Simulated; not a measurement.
# What HF and B3LYP cost for HfH5O4F

HfH5O4F has 11 atoms, and is taken here as neutral and with spin multiplicity 1. A geometry optimisation at the B3LYP/def2-SVP level (127 basis functions) took 26 s, on 4 threads of an Arm Neoverse V2.

Neighbour distances at the start: Hf–O 1.94 to 2.04 Å, F–H 0.93 Å, O–H 0.96 Å. No bond of normal length joins HfH4O4 and HF, which come within 2.20 Å. Geometry optimisation, computed with an electronic-structure code. Settings: def2-SVP (127 functions); core potential. B3LYP took 26 s on 4 threads of an Arm Neoverse V2. Result: energy −451.74974 hartree, dipole 0.85 D.

Neighbour distances at the start: Hf–O 1.94 to 2.04 Å, F–H 0.91 Å, O–H 0.94 Å. No bond of normal length joins HfH4O4 and HF, which come within 2.20 Å. Geometry optimisation, run with an electronic-structure code. Settings: def2-SVP (127 functions); core potential. HF took 55 s on 2 threads of an AMD EPYC 7R43 (Zen 3). Result: energy −449.23651 hartree, dipole 1.10 D.

The B3LYP run was launched with `dft run input.yaml --threads 4 --pin off --max-ram 5120MiB --backend cpu --events-out ev --progress --plain --runs-dir out`.

Each time is the wall time of a single run on a shared host, where other jobs can slow it. The program was a development build of December 2026, and later builds may differ in speed. Unless noted, its times include a search for a lower state from other starts. The results hold for the settings shown, and need not be converged.
